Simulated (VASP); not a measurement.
# NaLuCo2 at 2 levels of theory: results, times and hardware

The system is a crystal of composition NaLuCo2. A run at the PBE0 level (4 atoms, 4×4×4 k mesh) took 33 min in VASP, with 4 MPI ranks on an Intel Xeon Platinum 8488C (Sapphire Rapids).

Cell: 4 atoms, space group R-3m, edges of 3.528, 3.528 and 6.335 Å, angles of 106.2°, 90° and 120°, 16.16 Å³ per atom. Single points with forces and stress, run with VASP 6.6.1. Settings: no spin polarisation.
- PBE (plane waves to 600 eV with PAW (Co, Lu, Na_pv); 10×10×10 mesh): 4.7 min with 1 MPI rank on an Intel Xeon; no gap, pressure 15.8 GPa, largest force 0.914 eV/Å
- PBE0 (plane waves to 520 eV with PAW (Co, Lu, Na_pv); 4×4×4 mesh; also fields on a grid): 33 min with 4 MPI ranks on an Intel Xeon Platinum 8488C (Sapphire Rapids); no gap, pressure 11.9 GPa, largest force 0.491 eV/Å

No cost ratio is given, since the runs differ in hardware and settings. The time of PBE0 includes a first step with PBE, which took 10 s.

Each step of the PBE0 run was launched with `mpirun -np 4 vasp_std > vasp.out`.

Times are wall-clock times, each measured once on a host shared with other jobs, which makes it rough. The 4×4×4 mesh is coarse, and a denser one would cost more. Results belong to these settings; their convergence is not shown here.
